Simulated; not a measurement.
CH6BeSn at 2 levels of theory: results, times and hardware

CH6BeSn has 9 atoms, and is taken here as neutral and with spin multiplicity 1. A run at the CCSD(T)/def2-TZVP level (136 basis functions) took 52 s, on 1 thread of an Arm Neoverse V2. Every run below took under a minute.

Neighbour distances include: Sn–C 2.32 Å, Be–Sn 2.35 Å, Be–C 2.08 Å, Sn–H 1.90 Å. Single points, computed with an electronic-structure code. Settings: core potential. Each run used 1 thread of an Arm Neoverse V2.

Method   Basis                       Energy (hartree)  Correlation energy (hartree)  HOMO–LUMO gap (eV)  Dipole (D)  Wall time  Notes
PBE0     def2-TZVPD (169 functions)  −270.68293        –                             6.21                3.15        9.0 s      also forces
CCSD(T)  def2-TZVP (136 functions)   −269.97081        −0.64385                      –                   –           52 s       5 frozen orbitals

No cost ratio is given, since the runs differ in settings.

The CCSD(T)/def2-TZVP run was launched with:
    dft run input.yaml --threads 1 --pin off --max-ram 2610MiB --events-out events.jsonl --progress --plain --runs-dir runs

Each time is the wall time of a single run on a host shared with other jobs, which makes it rough. The program was a development build of December 2026, and later builds may differ in speed. Unless noted, its times include a search for a lower state from other starts. Results belong to these settings; their convergence is not shown here.
